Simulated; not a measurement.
# How long does PBE0 take for CH10NSi2?

CH10NSi2 (SMILES C[SiH2][NH2+][SiH3]) has 14 atoms, and is taken here with a charge of +1 and with spin multiplicity 3, which need not be its ground state. A run at the PBE0/def2-TZVPD level (250 basis functions) took 1.8 min, on 2 threads of an Intel Xeon Platinum 8488C (Sapphire Rapids). Every run below took under five minutes.

Neighbour distances include: Si–N 1.88 to 1.90 Å, Si–C 1.85 Å, Si–H 1.48 Å, N–H 1.03 Å. Single point, run with an electronic-structure code. Settings: def2-TZVPD (250 functions); unrestricted. PBE0 took 1.8 min on 2 threads of an Intel Xeon Platinum 8488C (Sapphire Rapids). Result: energy −677.07277 hartree.

Another geometry was used too. Neighbour distances include: Si–N 1.88 to 1.91 Å, Si–C 1.88 Å, Si–H 1.45 to 1.46 Å, N–H 1.02 Å. Single point, computed with an electronic-structure code. Settings: def2-SVP (114 functions); unrestricted; no search from other starts. r²SCAN-D4 took 3.9 s on 2 threads of an Intel Xeon Platinum 8488C (Sapphire Rapids). Result: energy −677.01463 hartree.

The PBE0/def2-TZVPD run was launched with `dft run input.yaml --threads 2 --pin off --max-ram 4350MiB --events-out events.jsonl --progress --plain --runs-dir runs`.

Times are wall-clock times, each measured once on a host shared with other jobs, which makes it rough. The times of the program are those of a development build of December 2026. Unless noted, its times include a search for a lower state from other starts. Results belong to these settings; their convergence is not shown here.
